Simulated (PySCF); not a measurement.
Timings for C8H7NO4: PBE, B3LYP and more

C8H7NO4 (SMILES Nc1cc(C(=O)O)ccc1C(=O)O) has 20 atoms, and is taken here as neutral and with spin multiplicity 1. An NMR calculation at the B3LYP/pcSseg-1 level (256 basis functions) took 2.4 min in PySCF, on 1 thread of an Intel Xeon Platinum 8375C (Ice Lake). Every run below took under five minutes.

Neighbour distances include: C–O 1.21 to 1.34 Å, C–N 1.35 Å, C–C 1.37 to 1.48 Å, O–H 0.97 Å. NMR calculations, run with PySCF 2.14.0 (with in-house routines). Settings: pcSseg-1 (256 functions); density fitting. Hardware for each run: 1 thread of an Intel Xeon Platinum 8375C (Ice Lake).

Method  Mean C shielding (ppm)  Mean H shielding (ppm)  HOMO–LUMO gap (eV)  Wall time
PBE     43.8                    24.76                   2.55                3.4 min
B3LYP   39.2                    24.88                   3.92                2.4 min
PBE0    45.1                    24.67                   4.28                2.4 min

No ratio to PBE is drawn for B3LYP or PBE0, because of possibly different loads on the hosts. A busy host probably lengthened the runs of PBE, B3LYP and PBE0.

Times are wall-clock times, each measured once on a shared host, where other jobs can slow it. The results hold for the settings shown, and need not be converged.
